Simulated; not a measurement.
Timings for C5H7NSi: r²SCAN, CCSD(T) and more

C5H7NSi (SMILES [SiH3]c1cccnc1) has 14 atoms, and is taken here as neutral and with spin multiplicity 1. A run at the CCSD(T)/def2-SVP level (137 basis functions) took 62 s, on 2 threads of an Intel Xeon at 2.5 GHz (Skylake/Cascade Lake).

Neighbour distances include: Si–C 1.88 Å, C–N 1.34 Å, C–C 1.39 to 1.41 Å, Si–H 1.49 Å. Single points, run with an electronic-structure code. Each run used 2 threads of an Intel Xeon at 2.5 GHz (Skylake/Cascade Lake).

Method   Basis                       Energy (hartree)  Correlation energy (hartree)  Wall time  Notes
MP2      def2-TZVPP (326 functions)  −537.99472        −1.10648                      42 s       11 frozen orbitals
CCSD(T)  def2-SVP (137 functions)    −537.51320        −0.99929                      62 s       11 frozen orbitals

No cost ratio is given, since the runs differ in settings.

Another geometry was used too. Neighbour distances include: Si–C 1.89 Å, C–N 1.32 Å, C–C 1.38 to 1.39 Å, Si–H 1.46 to 1.47 Å. Single point, run with an electronic-structure code. Settings: def2-SVP (137 functions); no search from other starts. r²SCAN-D4 took 6.9 s on 2 threads of an Intel Xeon at 2.5 GHz (Skylake/Cascade Lake). Result: energy −538.52783 hartree, HOMO–LUMO gap 4.28 eV.

The CCSD(T)/def2-SVP run was launched with:
    dft run input.yaml --threads 2 --pin off --max-ram 5220MiB --events-out events.jsonl --progress --plain --runs-dir runs

Times are wall-clock times, each measured once on a shared host, where other jobs can slow it. The program was a development build of December 2026, and later builds may differ in speed. Unless noted, its times include a search for a lower state from other starts. Results belong to these settings; their convergence is not shown here.
